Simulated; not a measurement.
# What PBE and r²SCAN cost for V2MoRe

The system is a crystal of composition V2MoRe. A relaxation of cell and atoms at the r²SCAN level (4 atoms, 14×14×14 k mesh) took 93 s, on 1 thread of an Arm Neoverse V2.

Starting cell: 4 atoms, space group Fm-3m, edges of 4.302 Å, angles of 60°, 14.07 Å³ per atom. Relaxations of cell and atoms, run with an electronic-structure code. Settings: a 14×14×14 k mesh; no spin polarisation.
- PBE (plane waves to 420 eV with PAW): 41 s on 1 thread of an Arm Neoverse V1; relaxed volume 14.21 Å³/atom, no gap
- r²SCAN (plane waves to 500 eV with PAW): 93 s on 1 thread of an Arm Neoverse V2; relaxed volume 14.01 Å³/atom, no gap

No ratio is drawn from the two times, since the runs differ in hardware and settings.

The r²SCAN run was launched with `dft run input.yaml --threads 1 --pin off --max-ram 2560MiB --backend cpu --events-out ev --progress --plain --runs-dir out`.

Each time is the wall time of a single run on a host shared with other jobs, which makes it rough. The program was a development build of December 2026, and later builds may differ in speed. Results belong to these settings; their convergence is not shown here.
